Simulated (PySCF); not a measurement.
# What BP86 and PBE0 cost for C4H14GaN

C4H14GaN (SMILES [CH3][GaH2-][N+](C)(C)C) has 20 atoms, and is taken here as neutral and with spin multiplicity 1. An NMR calculation at the PBE0/pcSseg-1 level (196 basis functions) needed 57 s in PySCF, on 1 thread of an Arm Neoverse N1. Every run below took under a minute.

Neighbour distances include: Ga–N 2.14 Å, Ga–C 2.01 Å, C–N 1.46 Å, Ga–H 1.56 Å. NMR calculations, run with PySCF 2.14.0 (with in-house routines). Settings: pcSseg-1 (196 functions); density fitting.
- BP86 (continuum solvent, acetone): 36 s on 1 thread of an Intel Xeon Platinum 8259CL (Cascade Lake); mean C shielding 146.8 ppm, mean H shielding 29.37 ppm, HOMO–LUMO gap 6.45 eV
- PBE0 (also field gradients): 57 s on 1 thread of an Arm Neoverse N1; mean C shielding 152.3 ppm, mean H shielding 29.49 ppm, HOMO–LUMO gap 7.96 eV

No ratio is drawn from the two times, since the runs differ in hardware and settings.

Each time is the wall time of a single run on a shared host, where other jobs can slow it. Results belong to these settings; their convergence is not shown here.
